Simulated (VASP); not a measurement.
# V (Im-3m) in VASP: a series of runs, part 2 of 2

VASP 6.6.1. Earlier steps stand in the parts before.

**3. Elastic constants, LDA, collinear spin, typed start**

The input, INCAR:

```
ALGO     = Normal         # electronic algorithm
EDIFF    = 1E-8           # SCF threshold, eV
ENCUT    = 600            # plane-wave cutoff, eV
IBRION   = 6              # ionic algorithm
ISIF     = 3              # what is computed and relaxed
ISMEAR   = -1             # smearing method
ISPIN    = 2              # spin polarisation
LASPH    = T              # aspherical terms in the spheres
LCHARG   = F              # write CHGCAR
LMAXMIX  = 4              # l up to which the mixer works
LORBIT   = 11             # projections on sites
LREAL    = F              # projectors in reciprocal space
LWAVE    = F              # write WAVECAR
MAGMOM   = 2              # initial moments
NELM     = 150            # most SCF steps
NFREE    = 2            
NSW      = 1              # ionic steps
POTIM    = 0.015          # step
PREC     = Accurate       # precision mode
SIGMA    = 0.05           # smearing width, eV
```

The input, KPOINTS:

```
k-points
0
Gamma
  9 9 9
```

The input, POSCAR:

```
V
1.0
   -1.5143500000      1.5143500000      1.5143500000
    1.5143500000     -1.5143500000      1.5143500000
    1.5143500000      1.5143500000     -1.5143500000
V
1
Direct
    0.0000000000      0.0000000000      0.0000000000
```

Potentials or basis: VASP PAW LDA potentials, release 64 (V_sv).

Started as:

```bash
$ cat potpaw_LDA.64/V_sv/POTCAR > POTCAR
$ mpirun -np 1 vasp_std > vasp.out
```

OUTCAR:

```text
EDIFF = 1E-8
   ENCUT = 600
   IBRION = 6
   ISIF = 3
   ISMEAR = -1
   ISPIN = 2
   LASPH = T
   LORBIT = 11
   LREAL = F
   NELM = 150
   NFREE = 2
   NSW = 1
   POTIM = 0.015
   PREC = Accurate

 ion  position               nearest neighbor table
   1  0.000  0.000  0.000-

  LATTYP: Found a body centered cubic cell.
 ALAT       =     3.0287000000

  Lattice vectors:

 A1 = (  -1.5143500000,   1.5143500000,   1.5143500000)
 A2 = (   1.5143500000,  -1.5143500000,   1.5143500000)
 A3 = (   1.5143500000,   1.5143500000,  -1.5143500000)

Analysis of symmetry for initial positions (statically):
=====================================================================
 Subroutine PRICEL returns:
 Original cell was already a primitive cell.

 Routine SETGRP: Setting up the symmetry group for a
 body centered cubic supercell.

 Subroutine GETGRP returns: Found 48 space group operations
 (whereof 48 operations were pure point group operations)
 out of a pool of 48 trial point group operations.

The static configuration has the point symmetry O_h .

Analysis of symmetry for dynamics (positions and initial velocities):
=====================================================================
 Subroutine PRICEL returns:
 Original cell was already a primitive cell.

 Routine SETGRP: Setting up the symmetry group for a
 body centered cubic supercell.

 Subroutine GETGRP returns: Found 48 space group operations
 (whereof 48 operations were pure point group operations)
 out of a pool of 48 trial point group operations.

The dynamic configuration has the point symmetry O_h .

Analysis of structural, dynamic, and magnetic symmetry:
=====================================================================
 Subroutine PRICEL returns:
 Original cell was already a primitive cell.

 Routine SETGRP: Setting up the symmetry group for a
 body centered cubic supercell.

 Subroutine GETGRP returns: Found 48 space group operations
 (whereof 48 operations were pure point group operations)
 out of a pool of 48 trial point group operations.

The overall configuration has the point symmetry O_h .

 Subroutine INISYM returns: Found 48 space group operations
 (whereof 48 operations are pure point group operations),
 and found     1 'primitive' translations

----------------------------------------------------------------------------------------

                                     Primitive cell

  volume of cell :      13.8912

  direct lattice vectors                    reciprocal lattice vectors
    -1.514350000  1.514350000  1.514350000     0.000000000  0.330174662  0.330174662
     1.514350000 -1.514350000  1.514350000     0.330174662  0.000000000  0.330174662
     1.514350000  1.514350000 -1.514350000     0.330174662  0.330174662  0.000000000

  length of vectors
     2.622931140  2.622931140  2.622931140     0.466937486  0.466937486  0.466937486

  position of ions in fractional coordinates (direct lattice)
[... 239 lines left out ...]

 number of electron      13.0000003 magnetization      -0.0000001

 number of electron      13.0000003 magnetization       0.0000002
[... 71 lines left out ...]
 number of electron      13.0000002 magnetization      -0.0000000

 number of electron      13.0000002 magnetization       0.0000000

 Free energy of the ion-electron system (eV)
  ---------------------------------------------------
  ext. energy  EPLUGINS =         0.00000000
  ---------------------------------------------------
  free energy    TOTEN  =        -9.87552342 eV

  energy without entropy =       -9.85601922  energy(sigma->0) =       -9.86577132

 E-fermi :   9.1719     XC(G=0): -13.0535

 val. band max:        9.1674076970   @ k =   0.2222   0.0000   0.0000
 cond. band min:       9.1997936753   @ k =  -0.2222   0.3333   0.1111
 fundamental gap:      0.0323859783
 Fermi energy:         9.1718716415

 spin component 1

 k-point     1 :       0.0000    0.0000    0.0000
  band No.  band energies     occupation
      1     -53.8565      1.00000
      2     -27.6108      1.00000
      3     -27.6108      1.00000
      4     -27.6108      1.00000
      5       2.6541      1.00000
      6       9.5078      0.00121
      7       9.5078      0.00121
      8       9.5078      0.00121
      9      11.4242      0.00000
     10      11.4242      0.00000
     11      29.4072      0.00000
[... 310 lines left out ...]
  band No.  band energies     occupation
      1     -53.6404      1.00000
      2     -28.3646      1.00000
      3     -28.0035      1.00000
      4     -27.7418      1.00000
      5       6.8762      1.00000
      6       8.5320      1.00000
      7       8.6205      0.99998
      8      10.9361      0.00000
      9      12.5412      0.00000
     10      15.1341      0.00000
     11      18.8408      0.00000

 [... further k-points ...]

 spin component 2

 k-point     1 :       0.0000    0.0000    0.0000
  band No.  band energies     occupation
      1     -53.8565      1.00000
      2     -27.6108      1.00000
      3     -27.6108      1.00000
      4     -27.6108      1.00000
      5       2.6541      1.00000
      6       9.5078      0.00121
      7       9.5078      0.00121
      8       9.5078      0.00121
      9      11.4242      0.00000
     10      11.4242      0.00000
     11      29.4072      0.00000
[... 350 lines left out ...]
  FREE ENERGIE OF THE ION-ELECTRON SYSTEM (eV)
  ---------------------------------------------------
  free  energy   TOTEN  =        -9.8755234158 eV

  energy  without entropy=       -9.8560192171  energy(sigma->0) =       -9.86577132

 INTERNAL STRAIN TENSORS FROM STRAINED CELLS
 ============================================

 INTERNAL STRAIN TENSOR FOR ION    1 for displacements in x,y,z  (eV/Angst):
          X           Y           Z          XY          YZ          ZX
  --------------------------------------------------------------------------------
  x     0.00000     0.00000     0.00000    -0.00000     0.00000     0.00000
  y     0.00000     0.00000     0.00000     0.00000    -0.00000     0.00000
  z    -0.00000     0.00000     0.00000    -0.00000     0.00000    -0.00000

 INTERNAL STRAIN TENSORS FROM DISPLACED ATOMS
 ============================================

 INTERNAL STRAIN TENSOR FOR ION    1 for displacements in x,y,z  (eV/Angst):
          X           Y           Z          XY          YZ          ZX
  --------------------------------------------------------------------------------
  x     0.00000     0.00000     0.00000     0.00000     0.00000     0.00000
  y     0.00000     0.00000     0.00000     0.00000     0.00000     0.00000
  z     0.00000     0.00000     0.00000     0.00000     0.00000     0.00000

 Eigenvectors and eigenvalues of the dynamical matrix
 ----------------------------------------------------

   1 f/i=    0.000000 THz     0.000000 2PiTHz    0.000000 cm-1     0.000000 meV
             X         Y         Z           dx          dy          dz
      0.000000  0.000000  0.000000     1.000000    0.000000    0.000000

   2 f/i=    0.000000 THz     0.000000 2PiTHz    0.000000 cm-1     0.000000 meV
             X         Y         Z           dx          dy          dz
      0.000000  0.000000  0.000000     0.000000    1.000000    0.000000

   3 f/i=    0.000000 THz     0.000000 2PiTHz    0.000000 cm-1     0.000000 meV
             X         Y         Z           dx          dy          dz
      0.000000  0.000000  0.000000     0.000000    0.000000    1.000000

--------------------------------------------------------------------------------------------------------

 ELASTIC MODULI CONTR FROM IONIC RELAXATION (kBar)
 Direction    XX          YY          ZZ          XY          YZ          ZX
 --------------------------------------------------------------------------------
 XX           0.0000      0.0000      0.0000      0.0000      0.0000      0.0000
 YY           0.0000      0.0000      0.0000      0.0000      0.0000      0.0000
 ZZ           0.0000      0.0000      0.0000      0.0000      0.0000      0.0000
 XY           0.0000      0.0000      0.0000      0.0000      0.0000      0.0000
 YZ           0.0000      0.0000      0.0000      0.0000      0.0000      0.0000
 ZX           0.0000      0.0000      0.0000      0.0000      0.0000      0.0000
 --------------------------------------------------------------------------------

 TOTAL ELASTIC MODULI (kBar)
 Direction    XX          YY          ZZ          XY          YZ          ZX
 --------------------------------------------------------------------------------
 XX        1861.2774   1278.9469   1278.9469      0.0000     -0.0000      0.0000
 YY        1278.9469   1861.2774   1278.9469      0.0000     -0.0000      0.0000
 ZZ        1278.9469   1278.9469   1861.2774     -0.0000     -0.0000      0.0000
 XY           0.0000      0.0000     -0.0000   -475.6213     -0.0000     -0.0000
 YZ          -0.0000     -0.0000     -0.0000     -0.0000   -475.6213     -0.0000
 ZX           0.0000      0.0000      0.0000     -0.0000     -0.0000   -475.6213
 --------------------------------------------------------------------------------

 total charge

# of ion       s       p       d       tot
------------------------------------------
    1        2.334   6.202   3.095  11.631

 magnetization (x)

# of ion       s       p       d       tot
------------------------------------------
    1        0.000   0.000  -0.000  -0.000
```

Wall time 2.5 min (1 thread of Intel Xeon 6975P-C (Granite Rapids), shared host); peak memory 0.23 GiB.

What came out:

```yaml
Net_moment: 0.00 μB per cell
Valence_electrons_inside_the_program's_atomic_spheres: V 11.63
Elastic_constants_C11_C12_C44: 168, 110, -48 GPa
Voigt_bulk_modulus: 129 GPa
```

Elastic tensor in Voigt notation (GPa, in the Cartesian axes of the cell as first typed):
```
168 110 110   0   0   0
110 168 110   0   0   0
110 110 168   0   0   0
  0   0   0 -48   0   0
  0   0   0   0 -48   0
  0   0   0   0   0 -48
```

Clamped-ion elastic tensor (GPa):
```
168 110 110   0   0   0
110 168 110   0   0   0
110 110 168   0   0   0
  0   0   0 -48   0   0
  0   0   0   0 -48   0
  0   0   0   0   0 -48
```

Pressure term: the cell is under a tension of 17.9 GPa (a pressure of −17.9 GPa), the mean of the first three numbers on the first "in kB" line of OUTCAR. By the convention of its IBRION = 6 tables, VASP leaves the pressure out of the nine constants of the upper-left block (C11, C12, …, C33). The slopes of stress against strain, which give the moduli and decide stability, include it. So 17.9 GPa was taken from those nine, and the others, such as C44, are unchanged. That makes C11 168 GPa in place of 186, and the Voigt bulk modulus 129 GPa in place of 147. The table in the OUTCAR excerpt is as VASP printed it.

Caveat: the cell is under stress, which shifts elastic constants; the elastic tensor has a negative eigenvalue, so either the cell is unstable as it stands or the mesh is too thin.

**4. Equation of state, AM05, collinear spin, ferromagnetic start**

The input, POSCAR.step1:

```
V
1.0
   -1.4728398890      1.4728398890      1.4728398890
    1.4728398890     -1.4728398890      1.4728398890
    1.4728398890      1.4728398890     -1.4728398890
V
1
Direct
    0.0000000000      0.0000000000      0.0000000000
```

The input, POSCAR.step2:

```
V
1.0
   -1.4938833019      1.4938833019      1.4938833019
    1.4938833019     -1.4938833019      1.4938833019
    1.4938833019      1.4938833019     -1.4938833019
V
1
Direct
    0.0000000000      0.0000000000      0.0000000000
```

The input, POSCAR.step3:

```
V
1.0
   -1.5143500000      1.5143500000      1.5143500000
    1.5143500000     -1.5143500000      1.5143500000
    1.5143500000      1.5143500000     -1.5143500000
V
1
Direct
    0.0000000000      0.0000000000      0.0000000000
```

The input, POSCAR.step4:

```
V
1.0
   -1.5342779432      1.5342779432      1.5342779432
    1.5342779432     -1.5342779432      1.5342779432
    1.5342779432      1.5342779432     -1.5342779432
V
1
Direct
    0.0000000000      0.0000000000      0.0000000000
```

The input, POSCAR.step5:

```
V
1.0
   -1.5537012449      1.5537012449      1.5537012449
    1.5537012449     -1.5537012449      1.5537012449
    1.5537012449      1.5537012449     -1.5537012449
V
1
Direct
    0.0000000000      0.0000000000      0.0000000000
```

The input, INCAR:

```
GGA = AM
ISPIN = 2
MAGMOM = 2
LORBIT = 11
ISMEAR = -1
SIGMA = 0.03
LWAVE = False
LCHARG = False
ISIF = 2
NSW = 0
PREC = Accurate
LASPH = True
LREAL = False
ALGO = Normal
EDIFF = 1E-6
NELM = 200
GGA_COMPAT = False
ENCUT = 340
LMAXMIX = 4
KPAR = 8
```

The input, KPOINTS:

```
Automatic mesh
0
Gamma
  17 17 17
  0 0 0
```

Potentials or basis: VASP PAW PBE potentials, release 64 (V_sv).

Started as:

```bash
$ cat potpaw_PBE.64/V_sv/POTCAR > POTCAR
$ cp POSCAR.step1 POSCAR
$ mpirun -np 8 vasp_std > vasp.out
$ cp POSCAR.step2 POSCAR
$ mpirun -np 8 vasp_std > vasp.out
$ cp POSCAR.step3 POSCAR
$ mpirun -np 8 vasp_std > vasp.out
$ cp POSCAR.step4 POSCAR
$ mpirun -np 8 vasp_std > vasp.out
$ cp POSCAR.step5 POSCAR
$ mpirun -np 8 vasp_std > vasp.out
```

Run time: 16 s. Hardware: 8 MPI ranks of Intel Xeon 6975P-C (Granite Rapids), shared host; peak memory 0.12 GiB.

These settings aren't checked as converged: the numbers below hold their error.

What came out:

```yaml
Equilibrium_volume: 12.96 Å³/atom
Bulk_modulus: 192 GPa
Pressure_derivative_of_the_bulk_modulus: "3.7 (rough: it moves with the points fitted)"
```

Caveat: the PAW data sets were made with another functional, which shifts forces and pressure a little.

**5. Equation of state, AM05, collinear spin, ferromagnetic start**

POSCAR.step1 is that of step 4.

POSCAR.step2 is that of step 4.

POSCAR.step3 is that of step 4.

POSCAR.step4 is that of step 4.

POSCAR.step5 is that of step 4.

The input, INCAR:

```
GGA = AM
ISPIN = 2
MAGMOM = 2
LORBIT = 11
LWAVE = False
LCHARG = False
ISIF = 2
NSW = 0
KPAR = 8
```

The input, KPOINTS:

```
Automatic mesh
0
Gamma
  6 6 6
  0 0 0
```

Started as:

```bash
$ cat potpaw_PBE.64/V_sv/POTCAR > POTCAR
$ cp POSCAR.step1 POSCAR
$ mpirun -np 8 vasp_std > vasp.out
$ cp POSCAR.step2 POSCAR
$ mpirun -np 8 vasp_std > vasp.out
$ cp POSCAR.step3 POSCAR
$ mpirun -np 8 vasp_std > vasp.out
$ cp POSCAR.step4 POSCAR
$ mpirun -np 8 vasp_std > vasp.out
$ cp POSCAR.step5 POSCAR
$ mpirun -np 8 vasp_std > vasp.out
```

Run time: 3.7 s. Hardware: 8 MPI ranks of Intel Xeon 6975P-C (Granite Rapids), shared host; peak memory 0.09 GiB.

The run converged, but some of its settings lie outside the range that counts as converged, so its numbers aren't taken as properties of the crystal.

Results:

```yaml
Equilibrium_volume: "12.93 Å³/atom (rough: see the caveat)"
Bulk_modulus: 73 GPa (rough)
```

Caveat: the k mesh is coarse (spacing up to 0.49 Å⁻¹), so the values aren't converged; the fit of the energies and the printed pressures disagree; the fit is doubtful: noisy points or a state that changes with volume; the PAW data sets were made with another functional, which shifts forces and pressure a little.

**6. Equation of state, AM05, collinear spin, ferromagnetic start**

POSCAR.step1 is that of step 5.

POSCAR.step2 is that of step 5.

POSCAR.step3 is that of step 5.

POSCAR.step4 is that of step 5.

POSCAR.step5 is that of step 5.

The input, INCAR:

```
GGA = AM
ISPIN = 2
MAGMOM = 2
LORBIT = 11
ISMEAR = -1
SIGMA = 0.03
LWAVE = False
LCHARG = False
ISIF = 2
NSW = 0
PREC = Accurate
LASPH = True
LREAL = False
ALGO = Normal
EDIFF = 1E-6
NELM = 200
GGA_COMPAT = False
ENCUT = 210
LMAXMIX = 4
KPAR = 8
```

The input, KPOINTS:

```
Automatic mesh
0
Gamma
  17 17 17
  0 0 0
```

Potentials or basis: VASP PAW PBE potentials, release 64 (V_sv).

Started as:

```bash
$ cat potpaw_PBE.64/V_sv/POTCAR > POTCAR
$ cp POSCAR.step1 POSCAR
$ mpirun -np 8 vasp_std > vasp.out
$ cp POSCAR.step2 POSCAR
$ mpirun -np 8 vasp_std > vasp.out
$ cp POSCAR.step3 POSCAR
$ mpirun -np 8 vasp_std > vasp.out
$ cp POSCAR.step4 POSCAR
$ mpirun -np 8 vasp_std > vasp.out
$ cp POSCAR.step5 POSCAR
$ mpirun -np 8 vasp_std > vasp.out
```

Run time: 16 s. Hardware: 8 MPI ranks of Intel Xeon 6975P-C (Granite Rapids), shared host; peak memory 0.11 GiB.

The run converged, but a check on its numbers failed (symmetry, net force, bounds or a known fault of this set-up), so they aren't taken as properties of the crystal.

Caveat: the cutoff lies under the usual one of these potentials, so the numbers hold a large basis-set error; the fit is doubtful: noisy points or a state that changes with volume; the minimum lies near or beyond the end of the volumes run; the PAW data sets were made with another functional, which shifts forces and pressure a little.
